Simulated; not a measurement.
# CH4OZn: results and run times by method

CH4OZn has 7 atoms, and is taken here as neutral and with spin multiplicity 1. A run at the r²SCAN-D4/def2-SVP level (79 basis functions) finished in 2.1 s, on 1 thread of an Arm Neoverse V1. Every run below took under ten seconds.

Neighbour distances: C–O 1.40 Å, Zn–H 1.75 Å, O–H 1.02 Å, C–H 1.09 to 1.10 Å. Single points, run with an electronic-structure code. Each run used 1 thread of an Arm Neoverse V1.
- r²SCAN-D4 (def2-SVP, 79 functions; no search from other starts): 2.1 s; energy −1894.65767 hartree
- HF (STO-3G, 32 functions): 1.8 s; energy −1870.69453 hartree

No cost ratio is given, since the runs differ in settings.

The r²SCAN-D4/def2-SVP run was launched with `dft run input.yaml --threads 1 --pin off --max-ram 2610MiB --events-out events.jsonl --progress --plain --runs-dir runs`.

Times are wall-clock times, each measured once on a host shared with other jobs, which makes it rough. The times of the program are those of a development build of December 2026. Unless noted, its times include a search for a lower state from other starts. Results belong to these settings; their convergence is not shown here.
